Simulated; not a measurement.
# The cost of calculations on CH6InO

CH6InO has 9 atoms, and is taken here with a charge of −1 and with spin multiplicity 3, which need not be its ground state. A run at the PBE0-D4/def2-TZVPD level (187 basis functions) needed 11 s, on 4 threads of an Arm Neoverse V1.

Neighbour distances: In–O 2.10 Å, C–O 1.38 Å, In–H 1.76 to 1.78 Å, C–H 1.11 Å. Single points, computed with an electronic-structure code. Settings: def2-TZVPD (187 functions); unrestricted; no search from other starts; core potential. Each one ran with 4 threads of an Arm Neoverse V1.
- PBE-D4 (started from an earlier run): 8.5 s; energy −306.84870 hartree
- r²SCAN-D4 (started from an earlier run): 18 s; energy −306.98574 hartree
- PBE0-D4: 11 s; energy −306.84120 hartree

No ratio to PBE-D4 is drawn for r²SCAN-D4 or PBE0-D4, because of different settings or a start from an earlier run. The highest filled level lies above zero in at least one run, where the extra charge is then held only by the finite basis.

The PBE0-D4 run was launched with `dft run in.yaml --threads 4 --pin off --events-out ev --progress --plain --max-ram 3916MiB`.

Each time is the wall time of a single run on a shared host, where other jobs can slow it. The program was a development build of December 2026, and later builds may differ in speed. The results hold for the settings shown, and need not be converged.
